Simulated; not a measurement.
# CH5AlB2 at 6 levels of theory: results, times and hardware

CH5AlB2 has 9 atoms, and is taken here as neutral and with spin multiplicity 1. A run at the CCSD(T)/def2-TZVPP level (205 basis functions) needed 66 s, on 2 threads of an Arm Neoverse V1. Every run below took under five minutes.

Neighbour distances include: Al–B 2.19 Å, B–C 1.44 Å, B–B 1.63 Å, Al–H 1.58 Å. Single points, computed with an electronic-structure code. Settings: def2-TZVPP (205 functions). Each one ran with 2 threads of an Arm Neoverse V1.

| Method | Energy (hartree) | Correlation energy (hartree) | HOMO–LUMO gap (eV) | Wall time | Notes |
| --- | --- | --- | --- | --- | --- |
| PBE-D4 | −332.95687 | – | – | 3.0 s |  |
| r²SCAN-D4 | −333.14809 | – | – | 6.5 s |  |
| B3LYP-D4 | −333.27914 | – | – | 3.4 s |  |
| PBE0-D4 | −332.99968 | – | 6.88 | 3.7 s |  |
| ωB97M-V | −333.16255 | – | – | 13 s |  |
| CCSD(T) | −332.55979 | −0.51227 | – | 66 s | 8 frozen orbitals |

On like hardware and at like settings, r²SCAN-D4 took about 2.2 times as long as PBE-D4, ωB97M-V about 4.2 times and CCSD(T) about 22 times.

The CCSD(T) run was launched with `dft run in.yaml --threads 2 --pin off --events-out ev --progress --plain --max-ram 4352MiB`.

Each time is the wall time of a single run on a host shared with other jobs, which makes it rough. The times of the program are those of a development build of December 2026. Unless noted, its times include a search for a lower state from other starts. Results belong to these settings; their convergence is not shown here.
